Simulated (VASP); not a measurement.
# Ga4SbAs3: results and run times by method

The system is an interface cell of composition Ga4SbAs3. A run at the HSE06 level (8 atoms, 4×4×1 k mesh) finished in 11 min in VASP, with 4 MPI ranks on an AMD EPYC 7R13 (Zen 3).

Cell: 8 atoms, edges of 4.002, 4.002 and 11.729 Å, angles of 90°. Single points with forces and stress, run with VASP 6.6.1. Settings: plane waves to 400 eV with PAW (As, Ga_d, Sb); no spin polarisation.

| Method | k mesh | Gap (eV) | Largest force (eV/Å) | Wall time | Hardware |
| --- | --- | --- | --- | --- | --- |
| PBEsol | 6×6×2 | 0.14 | 0.013 | 71 s | 1 MPI rank, Intel Xeon |
| HSE06 | 4×4×1 | 1.06 | 0.066 | 11 min | 4 MPI ranks, AMD EPYC 7R13 (Zen 3) |

No cost ratio is given, since the runs differ in hardware and settings. The time of HSE06 includes a first step with PBE, which took 15 s.

Each step of the HSE06 run was launched with `mpirun -np 4 vasp_std > vasp.out`.

Times are wall-clock times, each measured once on a host shared with other jobs, which makes it rough. Gaps lie between the cell's highest filled and lowest empty level on the k mesh. Results belong to these settings; their convergence is not shown here.
